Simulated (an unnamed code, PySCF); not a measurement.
The cost of calculations on SiH3S

SiH3S has 5 atoms, and is taken here with a charge of +1 and with spin multiplicity 1. A run at the CCSD(T)/def2-TZVPP level (126 basis functions) finished in the unnamed code, on 2 threads of an Arm Neoverse V1.

Neighbour distances: Si–S 2.13 Å, S–H 1.34 Å, Si–H 1.49 Å. Single points, run with PySCF 2.14.0. Settings: STO-3G (21 functions). Each run used 1 thread of an Arm Neoverse V2.

Method    Energy (hartree)  Correlation energy (hartree)  HOMO–LUMO gap (eV)  Wall time  Notes
PBE       −681.11288        –                             2.24                2.9 s
SVWN5     −678.84689        –                             2.24                1.9 s
r²SCAN    −681.42045        –                             2.44                3.9 s
B3LYP     −681.46211        –                             3.67                2.9 s
M06-2X    −681.46777        –                             5.97                3.9 s
PBE0      −681.20559        –                             4.07                2.6 s
B2PLYP    −681.15555        –                             –                   3.0 s      10 frozen orbitals
MP2       −680.36035        −0.08138                      –                   0.60 s     10 frozen orbitals
CISD      −680.38710        −0.10813                      –                   0.54 s     10 frozen orbitals
CCSD(T)   −680.40120        −0.12223                      –                   0.68 s     10 frozen orbitals
CCSDT     −680.40198        −0.12301                      –                   0.80 s     10 frozen orbitals
CCSDT(Q)  −680.40195        −0.12298                      –                   1.0 s      10 frozen orbitals
CCSDTQ    −680.40179        −0.12282                      –                   12 s       10 frozen orbitals

At the same numerical settings on the same kind of machine, M06-2X took about as long as r²SCAN, and CCSDTQ about 3.1 times as long. No ratio to r²SCAN is drawn for the other higher levels, because of a very short run. CCSDTQ lies 0.59 millihartree below CCSD(T). The T1 diagnostic reaches 0.060, so coupled cluster is less dependable here than usual.

Another geometry was used too. Neighbour distances: Si–S 2.03 Å, S–H 1.35 Å, Si–H 1.47 Å. Single points, computed with the unnamed code. Settings: def2-TZVPP (126 functions). Each run used 2 threads of an Arm Neoverse V1.

Method     Energy (hartree)  Correlation energy (hartree)  Notes
PBE-D4     −688.89094        –
r²SCAN-D4  −689.15644        –
ωB97M-V    −689.16255        –
CCSD(T)    −688.29139        −0.32680                      10 frozen orbitals

The CCSD(T)/def2-TZVPP run was launched with:
    dft run in.yaml --threads 2 --pin off --events-out ev --progress --plain --max-ram 4352MiB

Times are wall-clock times, each measured once on a host shared with other jobs, which makes it rough. The results hold for the settings shown, and need not be converged.
